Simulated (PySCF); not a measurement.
# How long does MP2 take for C2H10BPS?

C2H10BPS (SMILES C[S+](C)[BH2-]P) has 15 atoms, and is taken here as neutral and with spin multiplicity 1. A run at the MP2/def2-SVP level (128 basis functions) took 53 s in PySCF, on 1 thread of an Intel Xeon at 2.7 GHz. Every run below took under five minutes.

Neighbour distances include: C–S 1.82 Å, B–S 1.99 Å, B–P 1.97 Å, P–H 1.38 to 1.39 Å. Single points with forces, run with PySCF 2.14.0. Each run used 1 thread of an Intel Xeon at 2.7 GHz.

| Method | Basis | Energy (hartree) | Correlation energy (hartree) | HOMO–LUMO gap (eV) | Dipole (D) | Wall time | Notes |
| --- | --- | --- | --- | --- | --- | --- | --- |
| HF | def2-SVP (128 functions) | −844.17277 | – | 12.89 | 4.52 | 24 s |  |
| B3LYP | 6-31G* (103 functions) | −846.61268 | – | 6.14 | 4.17 | 73 s | Cartesian functions |
| CAM-B3LYP | def2-SVP (128 functions) | −846.23297 | – | 9.17 | 4.31 | 2.3 min |  |
| PBE0 | def2-SVP (128 functions) | −845.89315 | – | 6.73 | 4.23 | 83 s |  |
| MP2 | def2-SVP (128 functions) | −844.83631 | −0.66354 | – | – | 53 s | 13 frozen orbitals |

With matching settings and hardware, MP2/def2-SVP took about 0.39 times as long as CAM-B3LYP/def2-SVP. A ratio under one can come from fewer iterations or a quieter host.

The MP2/def2-SVP run was launched with `OMP_NUM_THREADS=1 python calc.py`.

Times are wall-clock times, each measured once on a host shared with other jobs, which makes it rough. The results hold for the settings shown, and need not be converged.
